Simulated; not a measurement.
# How long does PBE0 take for TiCl3?

TiCl3 has 4 atoms, and is taken here with a charge of −1 and with spin multiplicity 1. A run at the PBE0-D4/def2-TZVPD level (186 basis functions) took 3.4 s, on 4 threads of an Arm Neoverse V1. Every run below took under ten seconds.

Neighbour distances: Ti–Cl 2.19 Å. Single points, run with an electronic-structure code. Settings: def2-TZVPD (186 functions); no search from other starts. Each run used 4 threads of an Arm Neoverse V1.
- PBE-D4 (started from an earlier run): 2.0 s; energy −2229.58368 hartree, HOMO–LUMO gap 0.54 eV
- r²SCAN-D4 (started from an earlier run): 4.7 s; energy −2230.24304 hartree, HOMO–LUMO gap 1.07 eV
- PBE0-D4: 3.4 s; energy −2229.70749 hartree, HOMO–LUMO gap 3.19 eV

No ratio to PBE-D4 is drawn for r²SCAN-D4 or PBE0-D4, because of different settings or a start from an earlier run. The highest filled level lies above zero in at least one run, where the extra charge is then held only by the finite basis.

The PBE0-D4 run was launched with `dft run in.yaml --threads 4 --pin off --events-out ev --progress --plain --max-ram 3916MiB`.

Times are wall-clock times, each measured once on a host shared with other jobs, which makes it rough. The times of the program are those of a development build of December 2026. The results hold for the settings shown, and need not be converged.
